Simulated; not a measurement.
# The cost of calculations on C5H4ClFO

C5H4ClFO (SMILES O=C1CC(Cl)C=C1F) has 12 atoms, and is taken here as neutral and with spin multiplicity 3, which need not be its ground state. A run at the PBE0/def2-SVPD level (205 basis functions) needed 12 s, on 4 threads of an Arm Neoverse V1. Every run below took under a minute.

Neighbour distances include: C–Cl 1.80 Å, C–F 1.31 Å, C–O 1.20 Å, C–C 1.34 to 1.53 Å. Single point, computed with an electronic-structure code. Settings: def2-SVPD (205 functions); unrestricted. PBE0 took 12 s on 4 threads of an Arm Neoverse V1. Result: energy −827.12421 hartree.

Another geometry was used too. Neighbour distances include: C–Cl 1.81 Å, C–F 1.33 Å, C–O 1.20 Å, C–C 1.33 to 1.53 Å. Single point, run with an electronic-structure code. Settings: def2-SVP (136 functions); unrestricted; no search from other starts. r²SCAN-D4 took 4.5 s on 4 threads of an Arm Neoverse V1. Result: energy −827.42682 hartree.

The PBE0/def2-SVPD run was launched with `dft run input.yaml --threads 4 --pin off --max-ram 7830MiB --events-out events.jsonl --progress --plain --runs-dir runs`.

Times are wall-clock times, each measured once on a host shared with other jobs, which makes it rough. The times of the program are those of a development build of December 2026. Unless noted, its times include a search for a lower state from other starts. Results belong to these settings; their convergence is not shown here.
